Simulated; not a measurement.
CH12OSi4: results and run times by method

CH12OSi4 has 18 atoms, and is taken here as neutral and with spin multiplicity 1. A geometry optimisation at the B3LYP-D4/STO-3G level (58 basis functions) finished in 2.2 min, on 1 thread of an Arm Neoverse V1. Every run below took under ten minutes.

Neighbour distances at the start include: Si–Si 2.22 Å, Si–O 1.68 Å, C–O 1.42 Å, Si–H 1.46 Å. Geometry optimisations, computed with an electronic-structure code. Settings: STO-3G (58 functions). Each one ran with 1 thread of an Arm Neoverse V1.

Method     Energy (hartree)  Dipole (D)  Wall time
r²SCAN-D4  −1263.49096       0.76        5.6 min
B3LYP-D4   −1263.67389       0.78        2.2 min
PBE0-D4    −1263.05303       0.84        3.3 min

No ratio to r²SCAN-D4 is drawn for B3LYP-D4 or PBE0-D4, because of possibly different numbers of steps.

The B3LYP-D4 run was launched with:
    dft run input.yaml --threads 1 --pin off --max-ram 2048MiB --backend cpu --events-out ev --progress --plain --runs-dir out

Times are wall-clock times, each measured once on a host shared with other jobs, which makes it rough. The times of the program are those of a development build of December 2026. Unless noted, its times include a search for a lower state from other starts. The results hold for the settings shown, and need not be converged.
